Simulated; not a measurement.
# Timings for AlSiH3O3Cl4: PBE, CCSD(T) and more

AlSiH3O3Cl4 has 12 atoms, and is taken here as neutral and with spin multiplicity 1. A run at the CCSD(T)/def2-TZVPP level finished in 12 s, on one NVIDIA H100 GPU and 2 threads of an AMD EPYC 7R13 (Zen 3). Every run below took under a minute.

Neighbour distances include: Si–Cl 2.03 to 2.58 Å, Al–Cl 2.41 Å, Si–O 1.67 Å, Al–O 1.69 to 1.83 Å. The geometry comes from a search for a transition state. Single points, run with an electronic-structure code. Settings: def2-TZVPP.

| Method | Energy (hartree) | Dipole (D) | Wall time | Hardware | Notes |
| --- | --- | --- | --- | --- | --- |
| LDA | −2591.03213 | 1.43 | 2.6 s | 8 threads, AMD EPYC 9R14 (Zen 4) | also forces |
| PBE-D4 | −2599.51027 | 1.40 | 3.1 s | 8 threads, AMD EPYC 9R14 (Zen 4) | also forces |
| B97M-V | −2600.08473 | 1.44 | 8.8 s | 8 threads, AMD EPYC 9R14 (Zen 4) | also forces |
| r²SCAN-D4 | −2600.49982 | 1.45 | 5.3 s | 8 threads, AMD EPYC 9R14 (Zen 4) | also forces |
| B3LYP-D4 | −2600.88287 | 1.55 | 7.9 s | 8 threads, AMD EPYC 9R14 (Zen 4) | also forces |
| PBE0-D4 | −2599.70019 | 1.52 | 7.8 s | 8 threads, AMD EPYC 9R14 (Zen 4) | also forces |
| ωB97M-V | −2600.59242 | 1.56 | 13 s | 8 threads, AMD EPYC 9R14 (Zen 4) | also forces |
| PBE-QIDH | −2599.15912 | – | 10 s | 8 threads, AMD EPYC 9R14 (Zen 4) |  |
| MP2 | −2597.42366 | – | 6.5 s | 8 threads, AMD EPYC 9R14 (Zen 4) |  |
| CCSD(T) | −2597.55576 | – | 12 s | 1 × NVIDIA H100 + 2 threads, AMD EPYC 7R13 (Zen 3) |  |

At the same numerical settings on the same kind of machine, r²SCAN-D4 took about 1.7 times as long as PBE-D4, and ωB97M-V about 4.1 times. No ratio to PBE-D4 is drawn for PBE-QIDH, MP2 or CCSD(T), since the runs differ in hardware or settings.

The MP2 run was launched with `dft run input.yaml --threads 8 --pin off --max-ram 18432MiB --backend cpu --events-out ev --progress --plain --runs-dir out`.

Times are wall-clock times, each measured once on a host shared with other jobs, which makes it rough. Other jobs may have used the GPU too. The program was a development build of December 2026, and later builds may differ in speed. Unless noted, its times include a search for a lower state from other starts. Results belong to these settings; their convergence is not shown here.
